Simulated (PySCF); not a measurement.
# How long does PBE0 take for C4H8OSeSi2?

C4H8OSeSi2 (SMILES [SiH3][Se][SiH2]c1ccco1) has 16 atoms, and is taken here as neutral and with spin multiplicity 1. An NMR calculation at the PBE0/pcSseg-1 level (214 basis functions) took 77 s in PySCF, on 1 thread of an Arm Neoverse N1. Every run below took under five minutes.

Neighbour distances include: Si–Se 2.28 Å, Si–C 1.86 Å, C–O 1.34 to 1.36 Å, C–C 1.36 to 1.43 Å. TDDFT calculation with polarisability, run with PySCF 2.14.0 (with in-house routines). Settings: def2-SVPD (256 functions); density fitting; continuum solvent, dimethylsulfoxide. CAM-B3LYP (6 singlets) took 2.1 min on 1 thread of an Arm Neoverse N1. Result: lowest singlet excitation 5.59 eV, HOMO–LUMO gap 8.67 eV.

The geometry is the same as above. NMR calculation with field gradients, computed with PySCF 2.14.0 (with in-house routines). Settings: pcSseg-1 (214 functions); density fitting. PBE0 took 77 s on 1 thread of an Arm Neoverse N1. Result: mean C shielding 46.5 ppm, mean H shielding 25.47 ppm, HOMO–LUMO gap 6.49 eV.

Times are wall-clock times, each measured once on a shared host, where other jobs can slow it. Results belong to these settings; their convergence is not shown here.
